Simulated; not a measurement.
C3H2BF at 4 levels of theory: results, times and hardware

C3H2BF (SMILES C=C=C=BF) has 7 atoms, and is taken here as neutral and with spin multiplicity 1. A run at the MP2/def2-TZVPP level (183 basis functions) finished in 14 s, on 1 thread of an AMD EPYC (Zen 3). Every run below took under a minute.

Neighbour distances: B–F 1.28 Å, C–C 1.29 to 1.31 Å, B–C 1.36 Å, C–H 1.09 Å. Single points, run with an electronic-structure code. Hardware for each run: 1 thread of an AMD EPYC (Zen 3).

Method   Basis                       Energy (hartree)  Correlation energy (hartree)  HOMO–LUMO gap (eV)  Dipole (D)  Wall time  Notes
PBE0     def2-TZVPD (206 functions)  −239.96581        –                             3.96                0.28        16 s       also forces
MP2      def2-TZVPP (183 functions)  −239.70461        −0.78992                      –                   –           14 s       5 frozen orbitals
CCSD(T)  def2-SVP (80 functions)     −239.31843        −0.68588                      –                   –           16 s       5 frozen orbitals

No ratio to PBE0/def2-TZVPD is drawn for MP2/def2-TZVPP or CCSD(T)/def2-SVP, since the runs differ in settings.

Another geometry was used too. Neighbour distances: B–F 1.29 Å, C–C 1.27 to 1.30 Å, B–C 1.36 Å, C–H 1.08 Å. Single point, run with an electronic-structure code. Settings: def2-SVP (80 functions); no search from other starts. r²SCAN-D4 took 4.8 s on 1 thread of an AMD EPYC (Zen 3). Result: energy −239.83625 hartree.

The MP2/def2-TZVPP run was launched with:
    dft run input.yaml --threads 1 --pin off --max-ram 2610MiB --events-out events.jsonl --progress --plain --runs-dir runs

Each time is the wall time of a single run on a shared host, where other jobs can slow it. The program was a development build of December 2026, and later builds may differ in speed. Unless noted, its times include a search for a lower state from other starts. Results belong to these settings; their convergence is not shown here.
